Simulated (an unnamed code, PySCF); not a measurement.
# Si2H5Cl at 5 levels of theory: results, times and hardware

Si2H5Cl has 8 atoms, and is taken here with a charge of +1 and with spin multiplicity 2.

Neighbour distances: Si–Cl 2.03 Å, Si–Si 2.66 Å, Si–H 1.48 Å. Single points, computed with the unnamed code. Settings: def2-TZVP (141 functions); unrestricted. Each one ran with 1 thread of an Arm Neoverse V2.

| Method | Energy (hartree) | Correlation energy (hartree) | Wall time | Notes |
| --- | --- | --- | --- | --- |
| PBE | −1041.41574 | – | 6.0 s |  |
| HF | −1040.03283 | – | 3.0 s |  |
| B3LYP | −1041.97349 | – | 6.6 s |  |
| MP2 | −1040.42597 | −0.39313 | 3.0 s | 15 frozen orbitals |

No ratio to PBE is drawn for B3LYP or MP2, because of searches for a lower state.

Another geometry was used too. Neighbour distances: Si–Cl 2.06 Å, Si–Si 2.34 Å, Si–H 1.48 to 1.49 Å. Single point, run with PySCF 2.14.0. Settings: 6-31G** (79 functions); unrestricted; CCSD(T) (15 frozen orbitals). Result: energy −1040.26627 hartree, correlation energy −0.36944 hartree.

The CCSD(T)/6-31G** run was launched with `OMP_NUM_THREADS=1 python calc.py`.

Times are wall-clock times, each measured once on a shared host, where other jobs can slow it. The unnamed code was a development build of December 2026, and later builds may differ in speed. Unless noted, its times include a search for a lower state from other starts. Results belong to these settings; their convergence is not shown here.
